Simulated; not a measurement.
# Timings for GeSiPH6: r²SCAN and PBE0

GeSiPH6 (SMILES [SiH3][PH2+][GeH]) has 9 atoms, and is taken here with a charge of +1 and with spin multiplicity 3, which need not be its ground state. A run at the PBE0/def2-TZVPD level (194 basis functions) needed 11 s, on 2 threads of an Arm Neoverse V1. Every run below took under a minute.

Neighbour distances include: Ge–P 2.49 Å, Si–P 2.32 Å, Ge–H 1.61 Å, P–H 1.43 Å. Single point, run with an electronic-structure code. Settings: def2-TZVPD (194 functions); unrestricted. PBE0 took 11 s on 2 threads of an Arm Neoverse V1. Result: energy −2710.60141 hartree.

Another geometry was used too. Neighbour distances include: Ge–P 2.42 Å, Si–P 2.35 Å, Ge–H 1.62 Å, P–H 1.39 Å. Single point, run with an electronic-structure code. Settings: def2-SVP (98 functions); unrestricted; no search from other starts. r²SCAN-D4 took 4.2 s on 2 threads of an Arm Neoverse V1. Result: energy −2710.57106 hartree.

The PBE0/def2-TZVPD run was launched with `dft run input.yaml --threads 2 --pin off --max-ram 4350MiB --events-out events.jsonl --progress --plain --runs-dir runs`.

Each time is the wall time of a single run on a shared host, where other jobs can slow it. The program was a development build of December 2026, and later builds may differ in speed. Unless noted, its times include a search for a lower state from other starts. Results belong to these settings; their convergence is not shown here.
